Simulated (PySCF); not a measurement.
# C6H10N2: results and run times by method

C6H10N2 (SMILES [H]N=C(C#N)CCCC) has 18 atoms, and is taken here as neutral and with spin multiplicity 1. An NMR calculation at the PBE0/pcSseg-1 level (186 basis functions) finished in 23 s in PySCF, on 1 thread of an AMD EPYC 7B13 (Zen 3).

Neighbour distances: C–N 1.15 to 1.26 Å, C–C 1.44 to 1.53 Å, N–H 1.02 Å, C–H 1.09 Å. NMR calculations, run with PySCF 2.14.0 (with in-house routines). Settings: density fitting. Each one ran with 1 thread of an AMD EPYC 7B13 (Zen 3).

| Method | Basis | Mean C shielding (ppm) | Mean H shielding (ppm) | HOMO–LUMO gap (eV) | Wall time | Notes |
| --- | --- | --- | --- | --- | --- | --- |
| PBE0 | pcSseg-1 (186 functions) | 119.1 | 29.03 | 6.59 | 23 s | also field gradients |
| WP04 | cc-pVDZ (162 functions) | 125.7 | 29.47 | 5.49 | 20 s |  |

No cost ratio is given, since the runs differ in settings.

Each time is the wall time of a single run on a shared host, where other jobs can slow it. The results hold for the settings shown, and need not be converged.
